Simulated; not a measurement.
# The cost of calculations on Mo23S49

The system is a supercell of composition Mo23S49 with a charge of −1 per cell. A run at the HSE06 level (72 atoms, 1×1×1 shifted k mesh) took 86 s, on one NVIDIA H100 GPU and 4 threads of an AMD EPYC 7R13 (Zen 3), building on an earlier run. Every run below took under five minutes.

Cell: 72 atoms, edges of 10.816, 10.816 and 12.083 Å, angles of 90°, 90° and 120°, 17.00 Å³ per atom. Single points with forces, run with an electronic-structure code. Settings: spin-polarised; total moment held. Each one ran with one NVIDIA H100 GPU and 4 threads of an AMD EPYC 7R13 (Zen 3).

| Method | Basis | k mesh | Gap (eV) | Largest force (eV/Å) | Net moment (μB) | Wall time | Notes |
| --- | --- | --- | --- | --- | --- | --- | --- |
| PBE | PAW (an earlier set), 420 eV | 2×2×2 shifted | 0.14 | 0.234 | 1.00 | 33 s | started from an earlier run; also populations, field gradients and analysis of states |
| r²SCAN | PAW (an earlier set), 500 eV | 1×1×1 shifted | 0.39 | 0.218 | 1.00 | 14 s |  |
| HSE06 | PAW (an earlier set), 420 eV | 1×1×1 shifted | – | 0.582 | – | 86 s | started from an earlier run; also populations, field gradients and analysis of states |

No ratio to PBE is drawn for r²SCAN or HSE06, since the runs differ in settings. At one k point in this cell, the results of HSE06 may be off.

Each time is the wall time of a single run on a host shared with other jobs, which makes it rough. Other jobs may have used the GPU too. The program was a development build of December 2026, and later builds may differ in speed. With spin, its times can include a search for a lower state. Gaps lie between the cell's highest filled and lowest empty level on the k mesh. The results hold for the settings shown, and need not be converged.
